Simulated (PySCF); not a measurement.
# Timings for C4H11NOSi2: mPW1PW91 and PBE0

C4H11NOSi2 has 19 atoms, and is taken here as neutral and with spin multiplicity 1. An NMR calculation at the PBE0/pcSseg-1 level (205 basis functions) took 38 s in PySCF, on 1 thread of an Arm Neoverse V1. Every run below took under a minute.

Neighbour distances include: Si–Si 2.61 Å, Si–N 1.77 Å, Si–C 1.89 to 1.91 Å, C–O 1.22 Å. NMR calculations, computed with PySCF 2.14.0 (with in-house routines). Settings: pcSseg-1 (205 functions); density fitting. Each one ran with 1 thread of an Arm Neoverse V1.
- PBE0 (continuum solvent, chloroform): 38 s; mean C shielding 133.7 ppm, mean H shielding 28.66 ppm, HOMO–LUMO gap 7.75 eV
- mPW1PW91: 37 s; mean C shielding 133.5 ppm, mean H shielding 28.85 ppm, HOMO–LUMO gap 7.71 eV

No cost ratio is given, since the runs differ in settings.

Times are wall-clock times, each measured once on a host shared with other jobs, which makes it rough. Results belong to these settings; their convergence is not shown here.
